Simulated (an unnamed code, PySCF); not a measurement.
# Timings for C4H7BrO: r²SCAN and more

C4H7BrO (SMILES C=C(Br)OCC) has 13 atoms, and is taken here as neutral and with spin multiplicity 1. An NMR calculation at the PBE0/pcSseg-1 level (161 basis functions) finished in PySCF.

Neighbour distances: C–Br 1.90 Å, C–O 1.34 to 1.42 Å, C–C 1.32 to 1.52 Å, C–H 1.07 to 1.10 Å. Single points, computed with the unnamed code. Each run used 4 threads of an Arm Neoverse V1.
- r²SCAN-D4 (def2-SVP, 137 functions; no search from other starts): 2.0 s; energy −2805.35847 hartree
- HF (STO-3G, 50 functions): 0.22 s; energy −2772.17287 hartree

No cost ratio is given, since the runs differ in settings.

Neighbour distances: C–Br 1.90 Å, C–O 1.34 to 1.42 Å, C–C 1.32 to 1.52 Å, C–H 1.07 to 1.10 Å. NMR calculation with field gradients, computed with PySCF 2.14.0 (with in-house routines). Settings: pcSseg-1 (161 functions); density fitting; PBE0. Result: mean C shielding 102.3 ppm, mean H shielding 28.79 ppm, HOMO–LUMO gap 7.17 eV.

The r²SCAN-D4/def2-SVP run was launched with `dft run input.yaml --threads 4 --pin off --max-ram 7830MiB --events-out events.jsonl --progress --plain --runs-dir runs`.

Times are wall-clock times, each measured once on a host shared with other jobs, which makes it rough. The unnamed code was a development build of December 2026, and later builds may differ in speed. Unless noted, its times include a search for a lower state from other starts. The results hold for the settings shown, and need not be converged.
